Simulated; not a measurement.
B32N31O: results and run times by method

The system is a supercell of composition B32N31O with a charge of −1 per cell. A run at the HSE06 level (64 atoms, 1×1×1 shifted k mesh) finished in 5.2 s, on one NVIDIA GB200 GPU and 8 threads of an Arm Neoverse V2. Every run below took under a minute.

Cell: 64 atoms, edges of 7.212 Å, angles of 90°, 5.86 Å³ per atom. Single points with forces, populations and analysis of states, computed with an electronic-structure code. Settings: a 1×1×1 shifted k mesh; no spin polarisation; symmetry off.

Method  Basis        Gap (eV)  Largest force (eV/Å)  Wall time  Hardware
LDA     PAW, 420 eV  2.79      0.234                 4.1 s      1 × NVIDIA H100 + 2 threads, AMD EPYC 7R13 (Zen 3)
PBE     PAW, 420 eV  2.88      0.197                 3.3 s      1 × NVIDIA H100 + 2 threads, AMD EPYC 7R13 (Zen 3)
r²SCAN  PAW, 500 eV  3.25      0.626                 5.2 s      1 × NVIDIA H100 + 2 threads, AMD EPYC 7R13 (Zen 3)
HSE06   PAW, 420 eV  3.93      0.692                 5.2 s      1 × NVIDIA GB200 + 8 threads, Arm Neoverse V2
PBE0    PAW, 420 eV  4.70      0.737                 12 s       1 × NVIDIA H100 + 2 threads, AMD EPYC 7R13 (Zen 3)

No ratio to PBE is drawn for r²SCAN, HSE06 or PBE0, because of different hardware or settings or a GPU on a shared host. The gap is 1.05 eV wider with HSE06 than with PBE.

The HSE06 run was launched with:
    dft run in.yaml --threads 8 --pin off --max-ram 118750MiB --runs-dir r --events-out ev --progress --plain --backend cuda --devices 0, --max-vram 170GiB

Each time is the wall time of a single run on a shared host, where other jobs can slow it. Other jobs may have used the GPU too. The times of the program are those of a development build of December 2026. Gaps lie between the cell's highest filled and lowest empty level on the k mesh. The 1×1×1 mesh is coarse, and a denser one would cost more. The results hold for the settings shown, and need not be converged.
